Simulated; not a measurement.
What PBE and HSE06 cost for BaI2

The system is a slab of composition BaI2. A run at the HSE06 level (3 atoms, 6×6×1 k mesh) needed 82 s, on one NVIDIA H100 GPU and 2 threads of an AMD EPYC 7R13 (Zen 3). Every run below took under five minutes.

Cell: 3 atoms, edges of 5.178, 5.178 and 32.149 Å, angles of 90°, 90° and 120°. Single points with forces, stress and bands on a path, computed with an electronic-structure code. Settings: a 6×6×1 k mesh; no spin polarisation.

Method  Basis        Gap (eV)  Largest force (eV/Å)  Wall time  Hardware                                            Notes
PBE     PAW, 420 eV  4.22      0.011                 10 s       2 threads, AMD EPYC 7R13 (Zen 3)
r²SCAN  PAW, 500 eV  4.68      0.002                 22 s       2 threads, AMD EPYC 7R13 (Zen 3)                    also fields on a grid
HSE06   PAW, 420 eV  5.21      0.035                 82 s       1 × NVIDIA H100 + 2 threads, AMD EPYC 7R13 (Zen 3)  also fields on a grid
PBE0    PAW, 420 eV  5.94      0.036                 76 s       1 × NVIDIA H100 + 2 threads, AMD EPYC 7R13 (Zen 3)

No ratio to PBE is drawn for r²SCAN, HSE06 or PBE0, since the runs differ in hardware or settings. From PBE to HSE06 the gap goes from 4.22 to 5.21 eV.

Another structure of this composition, at the start: 3 atoms, edges of 5.181, 5.181 and 32.149 Å, angles of 90°, 90° and 120°. Relaxations of the atoms and part of the cell, computed with an electronic-structure code. Settings: a 6×6×1 k mesh; no spin polarisation. Each one ran with one NVIDIA H100 GPU and 2 threads of an AMD EPYC 7R13 (Zen 3).

Method  Basis        Gap (eV)  Wall time  Notes
LDA     PAW, 420 eV  4.03      15 s
r²SCAN  PAW, 500 eV  4.68      16 s       also fields on a grid

No cost ratio is given, since the runs differ in settings.

Starting cell: 3 atoms, edges of 5.178, 5.178 and 32.149 Å, angles of 90°, 90° and 120°. Relaxation of the atoms and part of the cell, computed with an electronic-structure code. Further output: fields on a grid. Settings: plane waves to 420 eV with PAW; a 6×6×1 k mesh; no spin polarisation. HSE06 took 3.0 min on one NVIDIA H100 GPU and 2 threads of an AMD EPYC 7R13 (Zen 3). Result: gap 5.22 eV.

The r²SCAN (single point) run was launched with:
    dft run input.yaml --threads 2 --pin off --max-ram 29491MiB --backend cpu --events-out ev --progress --plain --runs-dir out

Times are wall-clock times, each measured once on a host shared with other jobs, which makes it rough. Other jobs may have used the GPU too. The program was a development build of December 2026, and later builds may differ in speed. Gaps lie between the cell's highest filled and lowest empty level on the k mesh. The results hold for the settings shown, and need not be converged.
